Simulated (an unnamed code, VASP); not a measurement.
# What r²SCAN cost for YbRu2Zn2

The system is a crystal of composition YbRu2Zn2. A run at the r²SCAN level (5 atoms, 5×5×4 k mesh) finished in 46 min in VASP, with 1 MPI rank on an AMD EPYC (Zen 5).

Starting cell: 5 atoms, space group I4/mmm, edges of 4.089, 4.089 and 5.502 Å, angles of 68.2°, 68.2° and 90°, 15.66 Å³ per atom. Relaxation of cell and atoms, computed with the unnamed code. Further output: DOS, Bader charges, populations and fields on a grid. Settings: plane waves to 420 eV with PAW; a 5×5×5 k mesh; noncollinear spin; started from an earlier run; LDA. Result: relaxed volume 15.90 Å³/atom, no gap.

The cell is the same as at the start above. Single point with forces and stress, run with VASP 6.6.1. Settings: plane waves to 800 eV with PAW (Ru_pv, Yb, Zn); a 5×5×4 k mesh; no spin polarisation; symmetry off. r²SCAN took 46 min with 1 MPI rank on an AMD EPYC (Zen 5). Result: no gap, pressure 17.8 GPa, largest force 1.811 eV/Å.

The forces show that the atoms are well away from equilibrium. The time of r²SCAN includes a first step with PBE, which took 25 min.

Each step of the r²SCAN run was launched with `mpirun -np 1 vasp_std > vasp.out`.

Times are wall-clock times, each measured once on a shared host, where other jobs can slow it. Some runs may not have reached the lowest state. The results hold for the settings shown, and need not be converged.
